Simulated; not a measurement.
# Timings for C2HNSn: r²SCAN, CCSD(T) and more

C2HNSn (SMILES N#C[CH]=[Sn]) has 5 atoms, and is taken here as neutral and with spin multiplicity 1. A run at the CCSD(T)/def2-TZVPP level (157 basis functions) took 2.7 min, on 1 thread of an Arm Neoverse N1.

Neighbour distances: Sn–C 2.02 Å, C–N 1.17 Å, C–C 1.40 Å, C–H 1.10 Å. Single points, run with an electronic-structure code. Settings: core potential. Hardware for each run: 1 thread of an Arm Neoverse N1.

| Method | Basis | Energy (hartree) | Correlation energy (hartree) | HOMO–LUMO gap (eV) | Dipole (D) | Wall time | Notes |
| --- | --- | --- | --- | --- | --- | --- | --- |
| PBE0 | def2-TZVPD (176 functions) | −345.69951 | – | 2.86 | 6.16 | 12 s | also forces |
| CCSD(T) | def2-TZVPP (157 functions) | −344.93899 | −0.83445 | – | – | 2.7 min | 7 frozen orbitals |

No cost ratio is given, since the runs differ in settings.

Another geometry was used too. Neighbour distances: Sn–C 2.05 Å, C–N 1.15 Å, C–C 1.39 Å, C–H 1.09 Å. Single point, run with an electronic-structure code. Settings: def2-SVP (73 functions); no search from other starts; core potential. r²SCAN-D4 took 3.6 s on 1 thread of an Arm Neoverse N1. Result: energy −345.69593 hartree, HOMO–LUMO gap 1.47 eV.

The CCSD(T)/def2-TZVPP run was launched with `dft run input.yaml --threads 1 --pin off --max-ram 2610MiB --events-out events.jsonl --progress --plain --runs-dir runs`.

Each time is the wall time of a single run on a shared host, where other jobs can slow it. The program was a development build of December 2026, and later builds may differ in speed. Unless noted, its times include a search for a lower state from other starts. Results belong to these settings; their convergence is not shown here.
